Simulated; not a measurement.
# Hf32CoO64 at 2 levels of theory: results, times and hardware

The system is a supercell of composition Hf32CoO64 with a charge of +2 per cell. A run at the r²SCAN level (97 atoms, 1×1×1 k mesh) took 10 s, on one NVIDIA H100 GPU and 4 threads of an AMD EPYC 7R13 (Zen 3). Every run below took under a minute.

Cell: 97 atoms, edges of 10.589, 11.438 and 10.203 Å, angles of 90°, 90° and 62.4°, 11.29 Å³ per atom. Single points with forces, computed with an electronic-structure code. Settings: a 1×1×1 k mesh; spin-polarised; total moment held. Each run used one NVIDIA H100 GPU and 4 threads of an AMD EPYC 7R13 (Zen 3).

| Method | Basis | Gap (eV) | Largest force (eV/Å) | Net moment (μB) | Wall time | Notes |
| --- | --- | --- | --- | --- | --- | --- |
| PBE | PAW (an earlier set), 420 eV | 1.33 | 0.009 | 1.00 | 5.7 s | started from an earlier run |
| r²SCAN | PAW (an earlier set), 500 eV | 1.83 | – | 1.00 | 10 s |  |

No cost ratio is given, since the runs differ in settings.

Each time is the wall time of a single run on a host shared with other jobs, which makes it rough. Other jobs may have used the GPU too. The times of the program are those of a development build of December 2026. With spin, its times can include a search for a lower state. Gaps lie between the cell's highest filled and lowest empty level on the k mesh. Some runs may not have reached the lowest state. Results belong to these settings; their convergence is not shown here.
